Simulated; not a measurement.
# What HF and r²SCAN cost for C3H4FGa

C3H4FGa has 9 atoms, and is taken here as neutral and with spin multiplicity 1. A run at the r²SCAN-D4/def2-SVP level (108 basis functions) needed 1.6 s, on 2 threads of an Intel Xeon Platinum 8488C (Sapphire Rapids).

Neighbour distances: Ga–C 2.23 Å, C–F 1.50 Å, C–C 1.34 to 1.44 Å, C–H 1.08 to 1.09 Å. Single points, run with an electronic-structure code. Each run used 2 threads of an Intel Xeon Platinum 8488C (Sapphire Rapids).
- r²SCAN-D4 (def2-SVP, 108 functions; no search from other starts): 1.6 s; energy −2140.83048 hartree
- HF (STO-3G, 42 functions): 0.79 s; energy −2113.29664 hartree

No cost ratio is given, since the runs differ in settings.

The r²SCAN-D4/def2-SVP run was launched with `dft run input.yaml --threads 2 --pin off --max-ram 4350MiB --events-out events.jsonl --progress --plain --runs-dir runs`.

Times are wall-clock times, each measured once on a host shared with other jobs, which makes it rough. The program was a development build of December 2026, and later builds may differ in speed. Unless noted, its times include a search for a lower state from other starts. Results belong to these settings; their convergence is not shown here.
